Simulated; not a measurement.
# Timings for Si18N24: r²SCAN and HSE06

The system is a supercell of composition Si18N24. A run at the HSE06 level (42 atoms, 1×1×1 shifted k mesh) took 5.8 s, on one NVIDIA H100 GPU and 4 threads of an AMD EPYC 7R13 (Zen 3). Every run below took under ten seconds.

Cell: 42 atoms, edges of 7.625, 7.625 and 8.731 Å, angles of 90°, 90° and 120°, 10.47 Å³ per atom. Single points with forces, populations and analysis of states, computed with an electronic-structure code. Settings: a 1×1×1 shifted k mesh; no spin polarisation; symmetry off. Each one ran with one NVIDIA H100 GPU and 4 threads of an AMD EPYC 7R13 (Zen 3).

| Method | Basis | Gap (eV) | Largest force (eV/Å) | Wall time | Notes |
| --- | --- | --- | --- | --- | --- |
| r²SCAN | PAW, 500 eV | 2.19 | 0.591 | 3.2 s |  |
| HSE06 | PAW, 420 eV | 2.93 | 0.648 | 5.8 s | also fields on a grid |

No cost ratio is given, since the runs differ in settings. The forces show that the atoms are well away from equilibrium.

The HSE06 run was launched with `dft run in.yaml --threads 4 --pin off --max-ram 42750MiB --runs-dir r --events-out ev --progress --plain --backend cuda --devices 0, --max-vram 37GiB`.

Times are wall-clock times, each measured once on a host shared with other jobs, which makes it rough. Other jobs may have used the GPU too. The program was a development build of December 2026, and later builds may differ in speed. Gaps lie between the cell's highest filled and lowest empty level on the k mesh. The 1×1×1 mesh is coarse, and a denser one would cost more. The results hold for the settings shown, and need not be converged.
